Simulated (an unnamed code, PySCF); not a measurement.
# C3H3FO: results and run times by method

C3H3FO (SMILES C=C(F)C=O) has 8 atoms, and is taken here as neutral and with spin multiplicity 1. A run at the CCSD(T)/def2-SVP level (85 basis functions) took 15 s in the unnamed code, on 2 threads of an Intel Xeon at 2.5 GHz (Skylake/Cascade Lake).

Neighbour distances: C–F 1.33 Å, C–O 1.20 Å, C–C 1.33 to 1.49 Å, C–H 1.09 to 1.12 Å. Single points, computed with the unnamed code. Each run used 2 threads of an Intel Xeon at 2.5 GHz (Skylake/Cascade Lake).

| Method | Basis | Energy (hartree) | Correlation energy (hartree) | Wall time | Notes |
| --- | --- | --- | --- | --- | --- |
| MP2 | def2-TZVPP (197 functions) | −290.67508 | −0.94431 | 12 s | 5 frozen orbitals |
| CCSD(T) | def2-SVP (85 functions) | −290.18727 | −0.80385 | 15 s | 5 frozen orbitals |

No cost ratio is given, since the runs differ in settings.

Another geometry was used too. Neighbour distances: C–F 1.35 Å, C–O 1.20 Å, C–C 1.33 to 1.47 Å, C–H 1.07 to 1.11 Å. NMR calculation with field gradients and fields on a grid, computed with PySCF 2.14.0 (with in-house routines). Settings: pcSseg-1 (100 functions); density fitting; PBE0. Result: mean C shielding 30.4 ppm, mean H shielding 24.70 ppm, HOMO–LUMO gap 5.81 eV.

Another geometry was used too. Neighbour distances: C–F 1.34 Å, C–O 1.20 Å, C–C 1.33 to 1.48 Å, C–H 1.07 to 1.11 Å. Single point, run with the unnamed code. Settings: def2-SVP (85 functions); no search from other starts. r²SCAN-D4 took 3.6 s on 2 threads of an Intel Xeon at 2.5 GHz (Skylake/Cascade Lake). Result: energy −290.77454 hartree, HOMO–LUMO gap 3.63 eV.

The CCSD(T)/def2-SVP run was launched with `dft run input.yaml --threads 2 --pin off --max-ram 5220MiB --events-out events.jsonl --progress --plain --runs-dir runs`.

Times are wall-clock times, each measured once on a shared host, where other jobs can slow it. The times of the unnamed code are those of a development build of December 2026. Unless noted, its times include a search for a lower state from other starts. The results hold for the settings shown, and need not be converged.
